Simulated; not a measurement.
# C6NO5SW: results and run times by method

C6NO5SW has 14 atoms, and is taken here with a charge of −1 and with spin multiplicity 1. A run at the RPA@PBE/def2-SVPD level (317 basis functions) finished in 49 s, on 4 threads of an Arm Neoverse V1, building on an earlier run.

Neighbour distances include: W–N 2.17 Å, W–C 2.01 to 2.06 Å, C–S 1.63 Å, C–O 1.17 to 1.18 Å. Single points, computed with an electronic-structure code. Settings: no search from other starts; core potential; started from an earlier run. Hardware for each run: 4 threads of an Arm Neoverse V1.
- PBE-D4 (def2-SVPD, 317 functions): 13 s; energy −1123.69333 hartree, HOMO–LUMO gap 2.12 eV
- r²SCAN-D4 (def2-TZVPD, 548 functions; also forces): 45 s; energy −1125.05435 hartree, HOMO–LUMO gap 2.40 eV
- PBE0-D4 (def2-SVPD, 317 functions): 22 s; energy −1123.60245 hartree, HOMO–LUMO gap 3.80 eV
- MP2 (def2-SVPD, 317 functions; 17 frozen orbitals): 25 s; energy −1121.93242 hartree, correlation energy −2.48133 hartree
- RPA@PBE (def2-SVPD, 317 functions; 17 frozen orbitals): 49 s; energy −1122.80576 hartree, correlation energy −3.52881 hartree

No ratio to PBE-D4/def2-SVPD is drawn for the higher levels, because of different settings or a start from an earlier run.

The RPA@PBE/def2-SVPD run was launched with `dft run in.yaml --threads 4 --pin off --events-out ev --progress --plain --max-ram 6963MiB`.

Times are wall-clock times, each measured once on a shared host, where other jobs can slow it. The times of the program are those of a development build of December 2026. The results hold for the settings shown, and need not be converged.
